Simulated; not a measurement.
# How long does MP2 take for C6H4?

C6H4 has 10 atoms, and is taken here as neutral and with spin multiplicity 5, which need not be its ground state. A run at the MP2/def2-TZVP level (210 basis functions) needed 4.9 s, on 4 threads of an Arm Neoverse N1, building on an earlier run. Every run below took under a minute.

Neighbour distances: C–C 1.38 to 1.51 Å, C–H 1.09 to 1.10 Å. Single points, computed with an electronic-structure code. Settings: def2-TZVP (210 functions); unrestricted; no search from other starts; started from an earlier run. Each run used 4 threads of an Arm Neoverse N1.
- PBE-D4: 5.0 s; energy −230.52197 hartree
- r²SCAN-D4: 9.5 s; energy −230.69594 hartree
- PBE0-D4: 7.5 s; energy −230.54492 hartree
- r²SCAN0-D4: 12 s; energy −230.67356 hartree
- ωB97M-V: 24 s; energy −230.71217 hartree
- MP2 (6 frozen orbitals): 4.9 s; energy −230.16935 hartree, correlation energy −0.76990 hartree

No ratio to PBE-D4 is drawn for the higher levels, because of a start from an earlier run. ⟨S²⟩ of the unrestricted determinant reaches 6.42, against 6.00 for a pure spin state.

The MP2 run was launched with `dft run in.yaml --threads 4 --pin off --events-out ev --progress --plain --max-ram 8704MiB`.

Each time is the wall time of a single run on a shared host, where other jobs can slow it. The times of the program are those of a development build of December 2026. Results belong to these settings; their convergence is not shown here.
